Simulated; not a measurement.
# PtF2: results and run times by method

PtF2 has 3 atoms, and is taken here with a charge of −1 and with spin multiplicity 2. A run at the CCSD(T)/def2-TZVPD level (123 basis functions) finished in 12 s, on 4 threads of an Intel Xeon Platinum 8559C (Emerald Rapids), building on an earlier run. Every run below took under a minute.

Neighbour distances: Pt–F 1.85 Å. Single points, run with an electronic-structure code. Settings: def2-TZVPD (123 functions); unrestricted; core potential. Hardware for each run: 4 threads of an Intel Xeon Platinum 8559C (Emerald Rapids).

| Method | Energy (hartree) | Correlation energy (hartree) | Wall time | Notes |
| --- | --- | --- | --- | --- |
| PBE-D4 | −319.04348 | – | 0.95 s | no search from other starts; started from an earlier run |
| r²SCAN-D4 | −319.15138 | – | 1.8 s | no search from other starts; started from an earlier run |
| PBE0-D4 | −318.97570 | – | 1.7 s |  |
| CCSD(T) | −318.37497 | −0.95927 | 12 s | 2 frozen orbitals; no search from other starts; started from an earlier run |

No ratio to PBE-D4 is drawn for r²SCAN-D4, PBE0-D4 or CCSD(T), because of different settings or a start from an earlier run. The highest filled level lies above zero in at least one run, where the extra charge is then held only by the finite basis.

The CCSD(T) run was launched with `dft run in.yaml --threads 4 --pin off --events-out ev --progress --plain --max-ram 3916MiB`.

Times are wall-clock times, each measured once on a shared host, where other jobs can slow it. The program was a development build of December 2026, and later builds may differ in speed. Unless noted, its times include a search for a lower state from other starts. Results belong to these settings; their convergence is not shown here.
